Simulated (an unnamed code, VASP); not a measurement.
# SnS: results and run times by method

The system is a crystal of composition SnS. A run at the G₀W₀@PBE level (8 atoms, 2×4×4 k mesh) took 64 s in the unnamed code, on one NVIDIA H100 GPU and 2 threads of an AMD EPYC 7R13 (Zen 3).

Cell: 8 atoms, space group Pnma, edges of 11.200, 3.987 and 4.334 Å, angles of 90°, 24.19 Å³ per atom. Single points, computed with the unnamed code. Settings: no spin polarisation.

| Method | Basis | k mesh | Gap (eV) | Pressure (GPa) | Largest force (eV/Å) | Wall time | Hardware | Notes |
| --- | --- | --- | --- | --- | --- | --- | --- | --- |
| PBE | PAW, 420 eV | 2×4×4 | 0.99 | 2.3 | 0.126 | 7.1 s | 2 threads, Intel Xeon Platinum 8259CL (Cascade Lake) | also forces and stress |
| PBEsol | PAW (an earlier set), 420 eV | 2×4×4 | 0.93 | −0.8 | 0.073 | 5.9 s | 2 threads, Intel Xeon at 2.3 GHz | also forces, stress, populations, fields on a grid and field gradients |
| r²SCAN | PAW, 500 eV | 2×4×4 | 1.11 | 1.1 | 0.109 | 27 s | 2 threads, Intel Xeon at 2.5 GHz (Skylake/Cascade Lake) | also forces and stress |
| HSE06 | PAW (an earlier set), 420 eV | 2×4×4 | 1.38 | 0.6 | 0.142 | 88 s | 2 threads, Intel Xeon at 2.3 GHz | also forces, stress, populations, fields on a grid and field gradients |
| HSE06 | PAW, 420 eV | 2×6×4 | 1.22 | 0.6 | 0.122 | 3.4 min | 1 × NVIDIA H100 + 2 threads, AMD EPYC 7R13 (Zen 3) | also forces, stress, bands on a path and fields on a grid |
| PBE0 | PAW, 420 eV | 2×4×4 | 1.99 | 0.6 | 0.172 | 92 s | 1 × NVIDIA H100 + 2 threads, AMD EPYC 7R13 (Zen 3) | also forces, stress and bands on a path |
| G₀W₀@HSE06 | PAW, 420 eV | 2×4×4 | 1.47 | – | – | 3.3 min | 1 × NVIDIA H100 + 2 threads, AMD EPYC 7R13 (Zen 3) | 439 empty bands; screening to 100 eV; contour deformation |
| G₀W₀@PBE | PAW, 420 eV | 2×4×4 | 1.36 | – | – | 64 s | 1 × NVIDIA H100 + 2 threads, AMD EPYC 7R13 (Zen 3) | 974 empty bands; screening to 170 eV; contour deformation |

With matching settings and hardware, HSE06 (CPU) took about 15 times as long as PBEsol. No ratio to PBEsol is drawn for the other higher levels, since the runs differ in hardware and settings. The gap is 1.00 eV wider with PBE0 than with PBE. The 1.47 eV of G₀W₀@HSE06 is a quasiparticle gap; its starting point has 1.38 eV.

The starting cell is the same as above. Relaxations of cell and atoms, computed with VASP 6.6.1. Settings: plane waves to 600 eV with PAW (S, Sn_d); a 4×8×6 k mesh; no spin polarisation. Each run used 2 MPI ranks on an AMD EPYC 9R45 (Zen 5).

| Method | Relaxed volume (Å³/atom) | Gap (eV) |
| --- | --- | --- |
| PBEsol | 23.42 | 0.77 |
| r²SCAN | 25.48 | 1.26 |

The cell relaxes to 25.48 Å³ per atom with r²SCAN, against 23.42 with PBEsol.

The r²SCAN (VASP) run was launched with `mpirun -np 2 vasp_std > vasp.out`.

Times are wall-clock times, each measured once on a shared host, where other jobs can slow it. Other jobs may have used the GPU too. The unnamed code was a development build of December 2026, and later builds may differ in speed. Gaps are read on the k mesh, which can miss the band edges. The results hold for the settings shown, and need not be converged.
